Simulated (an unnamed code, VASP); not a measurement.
How long does r²SCAN take for CH18O9?

The system is a disordered cell of composition CH18O9. A relaxation of the atoms at the r²SCAN level (28 atoms, 1×1×1 k mesh) finished in 6.3 min in the unnamed code, on 1 thread of an Arm Neoverse V1.

Starting cell: 28 atoms, edges of 6.702 Å, angles of 90°, 10.75 Å³ per atom. Relaxation of the atoms, run with the unnamed code. Further output: fields on a grid. Settings: plane waves to 500 eV with PAW; a 1×1×1 k mesh; no spin polarisation. r²SCAN took 6.3 min on 1 thread of an Arm Neoverse V1. Result: gap 4.37 eV.

Another structure of this composition: 28 atoms, edges of 6.470 Å, angles of 90°, 9.68 Å³ per atom. Single point with forces, stress and fields on a grid, run with VASP 6.6.1. Settings: plane waves to 1000 eV with PAW (C_h, H_h, O_h); a 1×1×1 k mesh; no spin polarisation; PBE-D3(BJ). Result: pressure −0.1 GPa, largest force 0.222 eV/Å.

The r²SCAN run was launched with:
    dft run input.yaml --threads 1 --pin off --max-ram 3072MiB --backend cpu --events-out ev --progress --plain --runs-dir out

Times are wall-clock times, each measured once on a shared host, where other jobs can slow it. The unnamed code was a development build of December 2026, and later builds may differ in speed. Gaps lie between the cell's highest filled and lowest empty level on the k mesh. The 1×1×1 mesh is coarse, and a denser one would cost more. The results hold for the settings shown, and need not be converged.
